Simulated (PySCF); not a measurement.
# C5H7: results and run times by method

C5H7 (SMILES [CH-]=CC1CC1) has 12 atoms, and is taken here with a charge of −1 and with spin multiplicity 1. A run at the PBE0-D3(BJ)/ma-def2-TZVP level (217 basis functions) finished in 8.1 s in PySCF, on 1 thread of an Arm Neoverse V2. Every run below took under ten seconds.

Neighbour distances: C–C 1.35 to 1.51 Å, C–H 1.10 to 1.12 Å. Single points, run with PySCF 2.14.0 (with in-house routines). Settings: ma-def2-TZVP (217 functions); density fitting. Each one ran with 1 thread of an Arm Neoverse V2.
- PBE0-D3(BJ): 8.1 s; energy −194.46625 hartree, HOMO–LUMO gap 2.48 eV
- ωB97X-D3(BJ): 9.5 s; energy −194.80641 hartree, HOMO–LUMO gap 5.70 eV

The highest filled level lies above zero in at least one run, where the extra charge is then held only by the finite basis.

Each time is the wall time of a single run on a host shared with other jobs, which makes it rough. Results belong to these settings; their convergence is not shown here.
